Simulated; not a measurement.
# ZnInH3O: results and run times by method

ZnInH3O (SMILES [OH][InH][ZnH]) has 6 atoms, and is taken here as neutral and with spin multiplicity 1. A run at the CCSD(T)/def2-TZVPP level (187 basis functions) took 59 s, on 4 threads of an Arm Neoverse V1. Every run below took under five minutes.

Neighbour distances include: Zn–In 2.59 Å, In–O 2.01 Å, In–H 1.74 Å, Zn–H 1.56 Å. Single points, run with an electronic-structure code. Settings: core potential. Each one ran with 4 threads of an Arm Neoverse V1.

| Method | Basis | Energy (hartree) | Correlation energy (hartree) | HOMO–LUMO gap (eV) | Dipole (D) | Wall time | Notes |
| --- | --- | --- | --- | --- | --- | --- | --- |
| BLYP-D4 | def2-TZVPP (187 functions) | −2046.63558 | – | 3.15 | – | 1.6 s |  |
| revPBE-D4 | def2-TZVPP (187 functions) | −2046.51418 | – | 3.26 | – | 1.4 s |  |
| B97M-V | def2-TZVPP (187 functions) | −2046.22144 | – | 3.40 | – | 6.0 s |  |
| r²SCAN-D4 | def2-TZVPP (187 functions) | −2046.61589 | – | 3.62 | 1.56 | 3.3 s | also forces |
| BHLYP-D4 | def2-TZVPP (187 functions) | −2046.43944 | – | 6.33 | – | 2.2 s |  |
| HSE06-D4 | def2-TZVPP (187 functions) | −2046.25959 | – | 4.10 | – | 2.3 s |  |
| PBE0-D4 | def2-TZVPP (187 functions) | −2046.26645 | – | 4.84 | – | 2.1 s |  |
| B2PLYP | def2-TZVPP (187 functions) | −2046.05191 | – | – | – | 3.8 s | 14 frozen orbitals |
| MP2 | def2-QZVPP (329 functions) | −2044.99446 | −1.29180 | – | – | 9.5 s | 14 frozen orbitals |
| RPA@PBE | def2-TZVPP (187 functions) | −2045.02790 | −1.44849 | – | – | 3.5 s | 14 frozen orbitals |
| CCSD(T) | def2-TZVPP (187 functions) | −2044.69316 | −1.03689 | – | – | 59 s | 14 frozen orbitals |

With matching settings and hardware, B2PLYP/def2-TZVPP took about 2.3 times as long as BLYP-D4/def2-TZVPP, RPA@PBE/def2-TZVPP about 2.1 times and CCSD(T)/def2-TZVPP about 36 times. No ratio to BLYP-D4/def2-TZVPP is drawn for r²SCAN-D4/def2-TZVPP or MP2/def2-QZVPP, since the runs differ in settings.

The CCSD(T)/def2-TZVPP run was launched with `dft run in.yaml --threads 4 --pin off --events-out ev --progress --plain --max-ram 10444MiB`.

Each time is the wall time of a single run on a host shared with other jobs, which makes it rough. The program was a development build of December 2026, and later builds may differ in speed. Unless noted, its times include a search for a lower state from other starts. The results hold for the settings shown, and need not be converged.
